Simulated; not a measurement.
# How long does PBE0 take for InSn9H16?

InSn9H16 has 26 atoms, and is taken here with a charge of +1 and with spin multiplicity 3, which need not be its ground state. A run at the PBE0-D4/def2-TZVP level (596 basis functions) needed 16 s, on one NVIDIA H100 GPU and 2 threads of an AMD EPYC 7R13 (Zen 3).

Neighbour distances: Sn–Sn 2.82 to 2.83 Å, In–Sn 2.80 to 2.95 Å, Sn–H 1.74 to 1.75 Å, In–H 1.75 Å. Single points, computed with an electronic-structure code. Settings: def2-TZVP (596 functions); unrestricted; no search from other starts; density fitting; core potential. Each one ran with one NVIDIA H100 GPU and 2 threads of an AMD EPYC 7R13 (Zen 3).
- PBE-D4 (started from an earlier run): 16 s; energy −2128.29127 hartree
- PBE0-D4: 16 s; energy −2128.38637 hartree
- r²SCANh-D4 (started from an earlier run): 21 s; energy −2128.99419 hartree

No ratio to PBE-D4 is drawn for PBE0-D4 or r²SCANh-D4, because of different settings or a start from an earlier run.

The PBE0-D4 run was launched with `dft run in.yaml --threads 2 --pin off --events-out ev --progress --plain --max-ram 32768MiB --backend cuda --devices 0, --max-vram 18GiB`.

Each time is the wall time of a single run on a shared host, where other jobs can slow it. Other jobs may have used the GPU too. The times of the program are those of a development build of December 2026. Results belong to these settings; their convergence is not shown here.
